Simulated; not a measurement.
# GaAl2H: results and run times by method

GaAl2H has 4 atoms, and is taken here with a charge of +1 and with spin multiplicity 2. A run at the CCSDT(Q)/cc-pVDZ level (68 basis functions) took 14 s, on one NVIDIA H100 GPU and 2 threads of an AMD EPYC 7R13 (Zen 3). Every run below took under five minutes.

Neighbour distances: Ga–Al 2.37 to 2.54 Å, Al–Al 2.56 Å, Al–H 1.60 Å. Single points, run with an electronic-structure code. Settings: cc-pVDZ (68 functions); unrestricted.

| Method | Energy (hartree) | Correlation energy (hartree) | Wall time | Hardware | Notes |
| --- | --- | --- | --- | --- | --- |
| PBE | −2409.42693 | – | 11 s | 1 thread, AMD EPYC 7R13 (Zen 3) |  |
| r²SCAN | −2409.91288 | – | 19 s | 1 thread, AMD EPYC 7R13 (Zen 3) |  |
| HF | −2407.35586 | – | 9.5 s | 1 thread, AMD EPYC 7R13 (Zen 3) |  |
| B3LYP | −2410.07448 | – | 4.5 s | 1 thread, AMD EPYC 7R13 (Zen 3) |  |
| PBE0 | −2409.50632 | – | 5.5 s | 1 thread, AMD EPYC 7R13 (Zen 3) |  |
| ωB97M-V | −2409.84769 | – | 18 s | 1 thread, AMD EPYC 7R13 (Zen 3) |  |
| B2PLYP | −2409.32905 | – | 7.0 s | 1 thread, AMD EPYC 7R13 (Zen 3) | 24 frozen orbitals |
| RPA@PBE | −2407.63021 | −0.30638 | 16 s | 1 thread, AMD EPYC 7R13 (Zen 3) | 24 frozen orbitals |
| CCSD(T) | −2407.54605 | −0.19257 | 70 s | 1 thread, AMD EPYC 7R13 (Zen 3) | 24 frozen orbitals |
| CCSDT(Q) | −2407.54889 | −0.19540 | 14 s | 1 × NVIDIA H100 + 2 threads, AMD EPYC 7R13 (Zen 3) | 24 frozen orbitals |

No ratio to PBE is drawn for the higher levels, because of different hardware or searches for a lower state. Some correlated runs don't start from the lowest Hartree–Fock determinant. ⟨S²⟩ of the unrestricted determinant reaches 1.14, against 0.75 for a pure spin state. CCSDT(Q) lies 2.84 millihartree below CCSD(T). The T1 diagnostic reaches 0.067, so coupled cluster is less dependable here than usual.

The CCSDT(Q) run was launched with `dft run in.yaml --threads 2 --pin off --events-out ev --progress --plain --max-ram 24576MiB --backend cuda --devices 0, --max-vram 18GiB`.

Each time is the wall time of a single run on a host shared with other jobs, which makes it rough. Other jobs may have used the GPU too. The program was a development build of December 2026, and later builds may differ in speed. Unless noted, its times include a search for a lower state from other starts. The results hold for the settings shown, and need not be converged.
